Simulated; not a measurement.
# B64AsP63: results and run times by method

The system is a supercell of composition B64AsP63 with a charge of −1 per cell. A run at the HSE06 level (128 atoms, 1×1×1 shifted k mesh) took 89 s, on one NVIDIA H100 GPU and 4 threads of an AMD EPYC 7R13 (Zen 3), building on an earlier run. Every run below took under five minutes.

Cell: 128 atoms, edges of 12.864 Å, angles of 60°, 11.76 Å³ per atom. Single points with forces, run with an electronic-structure code. Settings: spin-polarised; total moment held. Hardware for each run: one NVIDIA H100 GPU and 4 threads of an AMD EPYC 7R13 (Zen 3).
- PBE (plane waves to 420 eV with PAW (an earlier set); 2×2×2 shifted mesh; started from an earlier run; also populations, field gradients and analysis of states): 25 s; gap 0.01 eV, largest force 0.133 eV/Å, net moment 1.00 μB
- r²SCAN (plane waves to 500 eV with PAW (an earlier set); 2×2×2 shifted mesh): 11 s; gap 0.01 eV, largest force 0.141 eV/Å, net moment 1.00 μB
- HSE06 (plane waves to 420 eV with PAW (an earlier set); 1×1×1 shifted mesh; started from an earlier run; also populations, field gradients and analysis of states): 89 s; largest force 0.074 eV/Å

No ratio to PBE is drawn for r²SCAN or HSE06, since the runs differ in settings. At one k point in this cell, the results of HSE06 may be off.

Each time is the wall time of a single run on a shared host, where other jobs can slow it. Other jobs may have used the GPU too. The times of the program are those of a development build of December 2026. With spin, its times can include a search for a lower state. Gaps lie between the cell's highest filled and lowest empty level on the k mesh. Results belong to these settings; their convergence is not shown here.
